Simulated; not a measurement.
# C4H7N: results and run times by method

C4H7N (SMILES C=CC(=C)N) has 12 atoms, and is taken here as neutral and with spin multiplicity 1. A run at the CCSD(T)/cc-pVDZ level (105 basis functions) finished in 35 s, on 1 thread of an Intel Xeon Platinum 8488C (Sapphire Rapids). Every run below took under a minute.

Neighbour distances: C–N 1.39 Å, C–C 1.33 to 1.46 Å, N–H 1.01 Å, C–H 1.08 to 1.09 Å. Single points, computed with an electronic-structure code. Settings: cc-pVDZ (105 functions). Each one ran with 1 thread of an Intel Xeon Platinum 8488C (Sapphire Rapids).

| Method | Energy (hartree) | Correlation energy (hartree) | HOMO–LUMO gap (eV) | Wall time | Notes |
| --- | --- | --- | --- | --- | --- |
| PBE | −211.07644 | – | 3.47 | 6.3 s |  |
| revPBE | −211.29745 | – | 3.49 | 6.3 s |  |
| r²SCAN | −211.23208 | – | 3.80 | 11 s |  |
| HF | −209.97146 | – | 11.65 | 3.6 s |  |
| B3LYP | −211.36022 | – | 5.09 | 7.8 s |  |
| BHLYP | −211.22433 | – | 7.54 | 9.0 s |  |
| CAM-B3LYP | −211.23351 | – | 7.90 | 8.1 s |  |
| MP2 | −210.67462 | −0.70315 | – | 4.8 s | 5 frozen orbitals |
| CCSD(T) | −210.75194 | −0.78047 | – | 35 s | 5 frozen orbitals |

At the same numerical settings on the same kind of machine, r²SCAN took about 1.7 times as long as PBE, and CAM-B3LYP about 1.3 times. No ratio to PBE is drawn for B3LYP, MP2 or CCSD(T), since the runs differ in settings. MP2 gives 90 % of the correlation energy of CCSD(T).

The CCSD(T) run was launched with `dft run molecule.yaml --threads 1 --pin off --max-ram 2610MiB --events-out events.jsonl --progress --plain --runs-dir runs`.

Each time is the wall time of a single run on a shared host, where other jobs can slow it. The times of the program are those of a development build of December 2026. Unless noted, its times include a search for a lower state from other starts. Results belong to these settings; their convergence is not shown here.
